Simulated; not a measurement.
Be4S4: results and run times by method

Be4S4 has 8 atoms, and is taken here as neutral and with spin multiplicity 1. A run at the CCSD(T)/def2-SVP level (108 basis functions) finished in 7.0 s, on 4 threads of an Arm Neoverse V1, building on an earlier run.

Neighbour distances: Be–S 2.08 Å, Be–Be 2.32 Å. Single points, run with an electronic-structure code. Settings: no search from other starts. Each run used 4 threads of an Arm Neoverse V1.

Method     Basis                      Energy (hartree)  Correlation energy (hartree)  HOMO–LUMO gap (eV)  Wall time  Notes
PBE-D4     def2-TZVP (224 functions)  −1651.41594       –                             3.11                4.2 s      started from an earlier run; also forces
r²SCAN-D4  def2-TZVP (224 functions)  −1652.06944       –                             3.68                8.0 s      started from an earlier run
HF         STO-3G (56 functions)      −1631.03389       –                             10.76               0.25 s
B3LYP-D4   def2-TZVP (224 functions)  −1652.29859       –                             4.57                6.0 s      started from an earlier run
PBE0-D4    def2-TZVP (224 functions)  −1651.56882       –                             4.97                6.5 s      started from an earlier run
ωB97X-V    def2-TZVP (224 functions)  −1651.94789       –                             9.08                13 s       started from an earlier run
MP2        def2-TZVP (224 functions)  −1650.05984       −0.96110                      –                   3.9 s      20 frozen orbitals; started from an earlier run
CCSD(T)    def2-SVP (108 functions)   −1649.16250       −0.69232                      –                   7.0 s      20 frozen orbitals; started from an earlier run

No ratio to PBE-D4/def2-TZVP is drawn for the higher levels, since the runs differ in settings.

The CCSD(T)/def2-SVP run was launched with:
    dft run in.yaml --threads 4 --pin off --events-out ev --progress --plain --max-ram 4787MiB

Each time is the wall time of a single run on a shared host, where other jobs can slow it. The times of the program are those of a development build of December 2026. Results belong to these settings; their convergence is not shown here.
